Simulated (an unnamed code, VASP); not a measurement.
# Timings for CrCo2Ga: PBE and r²SCAN

The system is a crystal of composition CrCo2Ga. A run at the r²SCAN level (4 atoms, 10×10×10 k mesh) finished in 5.6 min in VASP, with 1 MPI rank on an Intel Xeon Platinum 8488C (Sapphire Rapids).

Starting cell: 4 atoms, space group Fm-3m, edges of 4.045 Å, angles of 60°, 11.70 Å³ per atom. Relaxation of cell and atoms, computed with the unnamed code. Further output: populations. Settings: plane waves to 420 eV with PAW; a 14×14×14 k mesh; spin-polarised; PBE. Result: relaxed volume 11.71 Å³/atom, no gap, net moment 3.03 μB.

Another cell: 4 atoms, space group Fm-3m, edges of 4.039 Å, angles of 60°, 11.65 Å³ per atom. Single point with fields on a grid, computed with VASP 6.6.1. Settings: plane waves to 660 eV with PAW (Co, Cr_pv, Ga_d); a 10×10×10 k mesh; no spin polarisation. r²SCAN took 5.6 min with 1 MPI rank on an Intel Xeon Platinum 8488C (Sapphire Rapids). Result: no gap, pressure −8.2 GPa.

The time of r²SCAN includes a first step with PBE, which took 74 s.

Each step of the r²SCAN run was launched with `mpirun -np 1 vasp_std > vasp.out`.

Each time is the wall time of a single run on a host shared with other jobs, which makes it rough. The results hold for the settings shown, and need not be converged.
